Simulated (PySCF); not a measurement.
# The cost of calculations on C4H9GeN

C4H9GeN (SMILES CC#[C][GeH2][NH]C) has 15 atoms, and is taken here as neutral and with spin multiplicity 1. A TDDFT calculation at the PBE0/def2-SVPD level (210 basis functions) needed 29 s in PySCF, on 1 thread of an Arm Neoverse V1. Every run below took under a minute.

Neighbour distances include: Ge–N 1.82 Å, Ge–C 1.89 Å, C–N 1.45 Å, C–C 1.21 to 1.45 Å. TDDFT calculations with polarisability, computed with PySCF 2.14.0 (with in-house routines). Settings: density fitting. Hardware for each run: 1 thread of an Arm Neoverse V1.
- OPBE (pcSseg-0, 88 functions; 1 singlet and 2 triplets; continuum solvent, chloroform): 7.3 s; lowest singlet excitation 4.57 eV, HOMO–LUMO gap 4.48 eV
- PBE0 (def2-SVPD, 210 functions; 6 singlets and 2 triplets): 29 s; lowest singlet excitation 5.42 eV, HOMO–LUMO gap 6.70 eV

No ratio is drawn from the two times, since the runs differ in settings.

Times are wall-clock times, each measured once on a shared host, where other jobs can slow it. The results hold for the settings shown, and need not be converged.
